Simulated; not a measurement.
# Timings for Hf2H7O7Cl: PBE, CCSD(T) and more

Hf2H7O7Cl has 17 atoms, and is taken here as neutral and with spin multiplicity 1. A run at the CCSD(T)/def2-TZVPP level needed 67 s, on one NVIDIA H100 GPU and 4 threads of an AMD EPYC 7R13 (Zen 3).

Neighbour distances include: Hf–Hf 3.33 Å, Hf–Cl 3.21 Å, Hf–O 1.92 to 2.44 Å, Hf–H 2.54 Å. The geometry comes from a search for a transition state. Single points, computed with an electronic-structure code. Settings: def2-TZVPP; core potential. Hardware for each run: one NVIDIA H100 GPU and 4 threads of an AMD EPYC 7R13 (Zen 3).

| Method | Energy (hartree) | Dipole (D) | Wall time | Notes |
| --- | --- | --- | --- | --- |
| PBE-D4 | −1087.16785 | 4.59 | 2.7 s | also forces |
| r²SCAN-D4 | −1087.63134 | 4.76 | 3.2 s | also forces |
| B3LYP-D4 | −1087.92862 | 4.77 | 2.7 s | also forces |
| PBE0-D4 | −1087.12049 | 4.83 | 2.8 s | also forces |
| ωB97M-V | −1087.52656 | 4.93 | 4.7 s | also forces |
| PBE-QIDH | −1086.80830 | – | 3.4 s |  |
| MP2 | −1085.96254 | – | 2.2 s |  |
| CCSD(T) | −1086.06635 | – | 67 s |  |

No ratio to PBE-D4 is drawn for the higher levels, because of different settings or a GPU on a shared host.

Each time is the wall time of a single run on a shared host, where other jobs can slow it. Other jobs may have used the GPU too. The times of the program are those of a development build of December 2026. Unless noted, its times include a search for a lower state from other starts. Results belong to these settings; their convergence is not shown here.
